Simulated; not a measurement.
# PtP2H6 at 10 levels of theory: results, times and hardware

PtP2H6 has 9 atoms, and is taken here as neutral and with spin multiplicity 1. A run at the CCSD(T)/def2-mTZVP level (98 basis functions) finished in 4.0 s, on 4 threads of an AMD EPYC 7B13 (Zen 3). Every run below took under ten seconds.

Neighbour distances: Pt–P 2.24 Å, P–H 1.42 Å. Single points, run with an electronic-structure code. Settings: no search from other starts; core potential. Each run used 4 threads of an AMD EPYC 7B13 (Zen 3).

| Method | Basis | Energy (hartree) | Correlation energy (hartree) | HOMO–LUMO gap (eV) | Wall time | Notes |
| --- | --- | --- | --- | --- | --- | --- |
| PBE-D4 | def2-TZVP (150 functions) | −805.46614 | – | 3.17 | 1.0 s | started from an earlier run |
| r²SCAN-D4 | def2-TZVP (150 functions) | −805.73882 | – | 3.51 | 1.9 s | started from an earlier run |
| HF | def2-TZVP (150 functions) | −803.44447 | – | 10.06 | 0.80 s | started from an earlier run |
| BHLYP-D4 | def2-TZVP (150 functions) | −805.58123 | – | 6.85 | 1.4 s | started from an earlier run |
| HSE06-D4 | def2-TZVP (150 functions) | −805.45671 | – | 4.46 | 1.4 s | started from an earlier run |
| r²SCANh-D4 | def2-TZVP (150 functions) | −805.70777 | – | 4.30 | 2.3 s | started from an earlier run |
| B2PLYP | def2-TZVP (150 functions) | −805.28422 | – | – | 2.3 s | 10 frozen orbitals; started from an earlier run |
| MP2 | def2-TZVP (150 functions) | −804.25818 | −0.81370 | – | 1.1 s | 10 frozen orbitals; started from an earlier run |
| RPA@PBE | def2-TZVP (150 functions) | −804.59360 | −1.20610 | – | 2.3 s | 10 frozen orbitals; started from an earlier run |
| CCSD(T) | def2-mTZVP (98 functions) | −803.91994 | −0.52188 | – | 4.0 s | 10 frozen orbitals |

No ratio to PBE-D4/def2-TZVP is drawn for the higher levels, because of different settings or a start from an earlier run.

The CCSD(T)/def2-mTZVP run was launched with `dft run in.yaml --threads 4 --pin off --events-out ev --progress --plain --max-ram 3916MiB`.

Each time is the wall time of a single run on a host shared with other jobs, which makes it rough. The program was a development build of December 2026, and later builds may differ in speed. Results belong to these settings; their convergence is not shown here.
